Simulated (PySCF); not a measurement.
# C5H9O3: results and run times by method

C5H9O3 (SMILES CC(=O)CC(C)([O-])O) has 17 atoms, and is taken here with a charge of −1 and with spin multiplicity 1. An NMR calculation at the PBE0/pcSseg-1 level (181 basis functions) finished in 21 s in PySCF, on 1 thread of an Arm Neoverse V1. Every run below took under a minute.

Neighbour distances: C–O 1.22 to 1.48 Å, C–C 1.49 to 1.60 Å, O–H 0.97 Å, C–H 1.10 to 1.11 Å. NMR calculation, run with PySCF 2.14.0 (with in-house routines). Settings: pcSseg-1 (181 functions); density fitting. PBE0 took 21 s on 1 thread of an Arm Neoverse V1. Result: mean C shielding 93.6 ppm, mean H shielding 29.61 ppm, HOMO–LUMO gap 4.86 eV.

The geometry is the same as above. Single point, computed with PySCF 2.14.0 (with in-house routines). Settings: 6-311++G(2d,2p) (306 functions); density fitting. ωB97X-D3(BJ) took 46 s on 1 thread of an Arm Neoverse V1. Result: energy −421.94230 hartree, HOMO–LUMO gap 7.41 eV.

Times are wall-clock times, each measured once on a host shared with other jobs, which makes it rough. Results belong to these settings; their convergence is not shown here.
